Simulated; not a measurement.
# C3H8Ge2O: results and run times by method

C3H8Ge2O has 14 atoms, and is taken here as neutral and with spin multiplicity 1. A run at the r²SCAN-D4/def2-SVP level (160 basis functions) needed 1.2 s, on 4 threads of an Intel Xeon 6975P-C (Granite Rapids).

Neighbour distances include: Ge–Ge 3.00 Å, Ge–O 1.77 Å, Ge–C 1.98 to 1.99 Å, C–C 1.33 to 1.51 Å. Single points, run with an electronic-structure code. Each run used 4 threads of an Intel Xeon 6975P-C (Granite Rapids).
- r²SCAN-D4 (def2-SVP, 160 functions; no search from other starts): 1.2 s; energy −4347.57928 hartree
- HF (STO-3G, 64 functions): 0.22 s; energy −4294.26701 hartree

No ratio is drawn from the two times, since the runs differ in settings.

The r²SCAN-D4/def2-SVP run was launched with `dft run input.yaml --threads 4 --pin off --max-ram 7830MiB --events-out events.jsonl --progress --plain --runs-dir runs`.

Each time is the wall time of a single run on a shared host, where other jobs can slow it. The times of the program are those of a development build of December 2026. Unless noted, its times include a search for a lower state from other starts. Results belong to these settings; their convergence is not shown here.
